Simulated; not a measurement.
# SiH3O2 at 6 levels of theory: results, times and hardware

SiH3O2 (SMILES [O][SiH2]O) has 6 atoms, and is taken here as neutral and with spin multiplicity 4, which need not be its ground state. A run at the CCSD(T)/def2-TZVP level (117 basis functions) finished in 5.2 min, on 1 thread of an Arm Neoverse V2. Every run below took under ten minutes.

Neighbour distances: Si–O 1.63 to 1.65 Å, Si–H 1.48 to 1.49 Å, O–H 0.96 Å. Single points, computed with an electronic-structure code. Settings: unrestricted. Hardware for each run: 1 thread of an Arm Neoverse V2.

| Method | Basis | Energy (hartree) | Correlation energy (hartree) | Wall time | Notes |
| --- | --- | --- | --- | --- | --- |
| PBE | def2-TZVP (117 functions) | −441.26090 | – | 22 s |  |
| revPBE | def2-TZVP (117 functions) | −441.46036 | – | 23 s |  |
| HF | def2-TZVP (117 functions) | −440.25276 | – | 33 s |  |
| B3LYP | 6-31G* (55 functions) | −441.44812 | – | 15 s |  |
| MP2 | def2-TZVP (117 functions) | −440.74222 | −0.48946 | 24 s | 7 frozen orbitals |
| CCSD(T) | def2-TZVP (117 functions) | −440.80840 | −0.55564 | 5.2 min | 7 frozen orbitals |

No ratio to PBE/def2-TZVP is drawn for B3LYP/6-31G*, MP2/def2-TZVP or CCSD(T)/def2-TZVP, because of different settings or searches for a lower state. MP2/def2-TZVP gives 88 % of the correlation energy of CCSD(T)/def2-TZVP.

The CCSD(T)/def2-TZVP run was launched with `dft run input.yaml --threads 1 --pin off --max-ram 2610MiB --events-out events.jsonl --progress --plain --runs-dir runs`.

Times are wall-clock times, each measured once on a host shared with other jobs, which makes it rough. The program was a development build of December 2026, and later builds may differ in speed. Unless noted, its times include a search for a lower state from other starts. The results hold for the settings shown, and need not be converged.
